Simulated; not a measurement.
# CH7ClOSi at 12 levels of theory: results, times and hardware

CH7ClOSi has 11 atoms, and is taken here as neutral and with spin multiplicity 1. A run at the CCSD(T)/def2-TZVPP level (244 basis functions) finished in 2.1 min, on 4 threads of an Intel Xeon at 2.5 GHz. Every run below took under five minutes.

Neighbour distances include: Si–Cl 2.08 Å, Si–C 1.86 Å, Si–H 1.48 Å, O–H 0.96 Å. No bond of normal length joins CH5ClSi and H2O, which come within 2.60 Å. The geometry need not be a minimum. Single points, run with an electronic-structure code. Each one ran with 4 threads of an Intel Xeon at 2.5 GHz.

| Method | Basis | Energy (hartree) | Correlation energy (hartree) | HOMO–LUMO gap (eV) | Wall time | Notes |
| --- | --- | --- | --- | --- | --- | --- |
| BLYP-D4 | def2-TZVPP (244 functions) | −867.33240 | – | – | 3.1 s |  |
| PBE-D4 | def2-TZVPP (244 functions) | −866.89151 | – | – | 2.9 s |  |
| B97M-V | def2-TZVPP (244 functions) | −867.15603 | – | – | 10 s |  |
| r²SCAN-D4 | def2-TZVPP (244 functions) | −867.25141 | – | – | 4.9 s |  |
| HF | STO-3G (35 functions) | −855.53847 | – | – | 0.51 s |  |
| B3LYP-D4 | def2-TZVPP (244 functions) | −867.42826 | – | – | 4.5 s |  |
| PBE0-D4 | def2-TZVPP (244 functions) | −866.96959 | – | 8.60 | 5.5 s |  |
| ωB97M-V | def2-TZVPP (244 functions) | −867.26791 | – | – | 10 s |  |
| B2PLYP | def2-TZVPP (244 functions) | −867.02954 | – | – | 8.5 s | 12 frozen orbitals |
| MP2 | def2-QZVPP (464 functions) | −866.22997 | −0.82363 | – | 40 s | 12 frozen orbitals |
| RPA@PBE | def2-TZVPP (244 functions) | −866.61047 | −1.27917 | – | 7.0 s | 12 frozen orbitals |
| CCSD(T) | def2-TZVPP (244 functions) | −866.22073 | −0.84209 | – | 2.1 min | 12 frozen orbitals |

On like hardware and at like settings, B2PLYP/def2-TZVPP took about 2.9 times as long as PBE-D4/def2-TZVPP, RPA@PBE/def2-TZVPP about 2.4 times and CCSD(T)/def2-TZVPP about 43 times. No ratio to PBE-D4/def2-TZVPP is drawn for MP2/def2-QZVPP, since the runs differ in settings.

The CCSD(T)/def2-TZVPP run was launched with `dft run in.yaml --threads 4 --pin off --events-out ev --progress --plain --max-ram 9574MiB`.

Each time is the wall time of a single run on a shared host, where other jobs can slow it. The times of the program are those of a development build of December 2026. Unless noted, its times include a search for a lower state from other starts. Results belong to these settings; their convergence is not shown here.
